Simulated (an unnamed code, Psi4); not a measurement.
# What PBE and CCSD(T) cost for C2H5S

C2H5S (SMILES CC[S-]) has 8 atoms, and is taken here with a charge of −1 and with spin multiplicity 1. A run at the CCSD(T)/def2-TZVPPD level (210 basis functions) took 75 s in the unnamed code, on 2 threads of an Arm Neoverse V1.

Neighbour distances: C–S 1.81 Å, C–C 1.52 Å, C–H 1.09 to 1.10 Å. Single points, computed with the unnamed code. Settings: def2-TZVPPD (210 functions). Each run used 2 threads of an Arm Neoverse V1.

| Method | Energy (hartree) | Correlation energy (hartree) | HOMO–LUMO gap (eV) | Wall time | Notes |
| --- | --- | --- | --- | --- | --- |
| PBE-D4 | −477.20265 | – | – | 2.8 s |  |
| r²SCAN-D4 | −477.40304 | – | – | 5.5 s |  |
| B3LYP-D4 | −477.51784 | – | – | 4.1 s |  |
| PBE0-D4 | −477.24699 | – | 3.88 | 3.4 s |  |
| ωB97M-V | −477.41002 | – | – | 12 s |  |
| CCSD(T) | −476.83358 | −0.61223 | – | 75 s | 7 frozen orbitals |

With matching settings and hardware, r²SCAN-D4 took about 2.0 times as long as PBE-D4, ωB97M-V about 4.4 times and CCSD(T) about 27 times. The highest filled level lies above zero in at least one run, where the extra charge is then held only by the finite basis.

Neighbour distances: C–S 1.81 Å, C–C 1.52 Å, C–H 1.09 to 1.10 Å. Single points, run with Psi4 1.11. Settings: def2-SVPD (107 functions).

| Method | Energy (hartree) | HOMO–LUMO gap (eV) | Notes |
| --- | --- | --- | --- |
| r²SCAN | −477.18551 | 3.70 | also forces |
| B3LYP | −477.28963 | 4.02 | also forces |
| B2PLYP | −477.03301 | – | 7 frozen orbitals; density fitting for correlation |

The highest filled level lies above zero in at least one run, where the extra charge is then held only by the finite basis.

The CCSD(T)/def2-TZVPPD run was launched with `dft run in.yaml --threads 2 --pin off --events-out ev --progress --plain --max-ram 4352MiB`.

Times are wall-clock times, each measured once on a shared host, where other jobs can slow it. The unnamed code was a development build of December 2026, and later builds may differ in speed. Unless noted, its times include a search for a lower state from other starts. Results belong to these settings; their convergence is not shown here.
